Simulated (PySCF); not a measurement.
# C2H10GeO2Si2 at 2 levels of theory: results, times and hardware

C2H10GeO2Si2 (SMILES [GeH3][O][SiH]1CC[SiH2]O1) has 17 atoms, and is taken here as neutral and with spin multiplicity 1. An NMR calculation at the PBE0/pcSseg-1 level (207 basis functions) took 35 s in PySCF, on 1 thread of an Arm Neoverse V1. Every run below took under a minute.

Neighbour distances include: Ge–O 1.79 Å, Si–O 1.65 to 1.68 Å, Si–C 1.89 Å, C–C 1.55 Å. NMR calculations, run with PySCF 2.14.0 (with in-house routines). Settings: pcSseg-1 (207 functions); density fitting. Each one ran with 1 thread of an Arm Neoverse V1.

| Method | Mean C shielding (ppm) | Mean H shielding (ppm) | HOMO–LUMO gap (eV) | Wall time | Notes |
| --- | --- | --- | --- | --- | --- |
| PBE0 | 175.0 | 27.78 | 8.12 | 35 s | continuum solvent, methanol |
| WP04 | 160.9 | 28.59 | 7.62 | 34 s |  |

No ratio is drawn from the two times, since the runs differ in settings.

Each time is the wall time of a single run on a host shared with other jobs, which makes it rough. Results belong to these settings; their convergence is not shown here.
